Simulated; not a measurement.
# The cost of calculations on Al8N7H22

Al8N7H22 has 37 atoms, and is taken here with a charge of −1 and with spin multiplicity 3, which need not be its ground state. A run at the PBE0-D4/def2-TZVP level (645 basis functions) finished in 8.6 s, on one NVIDIA H100 GPU and 2 threads of an AMD EPYC 7R13 (Zen 3).

Neighbour distances: Al–N 1.91 to 1.98 Å, Al–H 1.61 to 1.64 Å, N–H 1.03 to 1.04 Å. Single points, computed with an electronic-structure code. Settings: def2-TZVP (645 functions); unrestricted; no search from other starts; density fitting. Hardware for each run: one NVIDIA H100 GPU and 2 threads of an AMD EPYC 7R13 (Zen 3).
- PBE-D4 (started from an earlier run): 12 s; energy −2335.20323 hartree
- PBE0-D4: 8.6 s; energy −2335.40876 hartree

No ratio is drawn from the two times, since the runs differ in settings. The highest filled level lies above zero in at least one run, where the extra charge is then held only by the finite basis.

The PBE0-D4 run was launched with `dft run in.yaml --threads 2 --pin off --events-out ev --progress --plain --max-ram 20480MiB --backend cuda --devices 0, --max-vram 18GiB`.

Each time is the wall time of a single run on a host shared with other jobs, which makes it rough. Other jobs may have used the GPU too. The times of the program are those of a development build of December 2026. Results belong to these settings; their convergence is not shown here.
